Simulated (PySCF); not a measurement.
# How long does mPW1PW91 take for C10H14?

C10H14 (SMILES CCC1=CC2C=C(C)C2C1) has 24 atoms, and is taken here as neutral and with spin multiplicity 1. An NMR calculation at the mPW1PW91/pcSseg-1 level (240 basis functions) took 54 s in PySCF, on 1 thread of an Arm Neoverse V1. Every run below took under a minute.

Neighbour distances: C–C 1.34 to 1.54 Å, C–H 1.07 to 1.10 Å. NMR calculation, run with PySCF 2.14.0 (with in-house routines). Settings: pcSseg-1 (240 functions); density fitting; continuum solvent, methanol. mPW1PW91 took 54 s on 1 thread of an Arm Neoverse V1. Result: mean C shielding 103.9 ppm, mean H shielding 29.01 ppm, HOMO–LUMO gap 6.56 eV.

Another geometry was used too. Neighbour distances: C–C 1.34 to 1.55 Å, C–H 1.08 to 1.10 Å. Single point, run with PySCF 2.14.0 (with in-house routines). Settings: pcseg-1 (210 functions); density fitting; continuum solvent, dimethylsulfoxide. BLYP took 19 s on 1 thread of an Arm Neoverse V1. Result: energy −389.07575 hartree, HOMO–LUMO gap 4.44 eV, dipole 0.94 D.

Times are wall-clock times, each measured once on a shared host, where other jobs can slow it. Results belong to these settings; their convergence is not shown here.
